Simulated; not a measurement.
Timings for ScFe3: PBEsol and r²SCAN

The system is a crystal of composition ScFe3. A relaxation of cell and atoms at the r²SCAN level (4 atoms, 12×12×12 k mesh) finished in 4.4 min, on 1 thread of an Arm Neoverse V2. Every run below took under five minutes.

Starting cell: 4 atoms, space group Pm-3m, edges of 3.865 Å, angles of 90°, 14.44 Å³ per atom. Relaxation of cell and atoms, computed with an electronic-structure code. Further output: populations. Settings: plane waves to 500 eV with PAW; a 12×12×12 k mesh; spin-polarised. r²SCAN took 4.4 min on 1 thread of an Arm Neoverse V2. Result: relaxed volume 13.89 Å³/atom, no gap, net moment 6.84 μB.

Starting cell: 4 atoms, space group Pm-3m, edges of 4.201 Å, angles of 90°, 18.53 Å³ per atom. Relaxation of cell and atoms, computed with an electronic-structure code. Further output: populations. Settings: plane waves to 420 eV with PAW; a 6×6×6 k mesh; spin-polarised. PBEsol took 56 s on 1 thread of an Arm Neoverse V1. Result: relaxed volume 13.16 Å³/atom, no gap, net moment 6.69 μB.

The r²SCAN run was launched with:
    dft run input.yaml --threads 1 --pin off --max-ram 2560MiB --backend cpu --events-out ev --progress --plain --runs-dir out

Each time is the wall time of a single run on a host shared with other jobs, which makes it rough. The times of the program are those of a development build of December 2026. With spin, its times can include a search for a lower state. Some runs may not have reached the lowest state. The results hold for the settings shown, and need not be converged.
